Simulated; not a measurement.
# What HF and r²SCAN cost for AlSnH4OCl

AlSnH4OCl has 8 atoms, and is taken here with a charge of +1 and with spin multiplicity 2. A run at the r²SCAN-D4/def2-SVP level (96 basis functions) needed 4.2 s, on 2 threads of an Intel Xeon Platinum 8259CL (Cascade Lake).

Neighbour distances include: Sn–Cl 2.56 Å, Al–Cl 2.11 Å, Al–O 1.62 Å, Sn–H 2.06 Å. Single points, computed with an electronic-structure code. Settings: unrestricted. Each run used 2 threads of an Intel Xeon Platinum 8259CL (Cascade Lake).

| Method | Basis | Energy (hartree) | Wall time | Notes |
| --- | --- | --- | --- | --- |
| r²SCAN-D4 | def2-SVP (96 functions) | −993.99756 | 4.2 s | no search from other starts; core potential |
| HF | STO-3G (54 functions) | −6732.87672 | 6.6 s |  |

No ratio is drawn from the two times, since the runs differ in settings. ⟨S²⟩ of the unrestricted determinant reaches 1.00, against 0.75 for a pure spin state.

The r²SCAN-D4/def2-SVP run was launched with `dft run input.yaml --threads 2 --pin off --max-ram 4350MiB --events-out events.jsonl --progress --plain --runs-dir runs`.

Times are wall-clock times, each measured once on a host shared with other jobs, which makes it rough. The times of the program are those of a development build of December 2026. Unless noted, its times include a search for a lower state from other starts. Results belong to these settings; their convergence is not shown here.
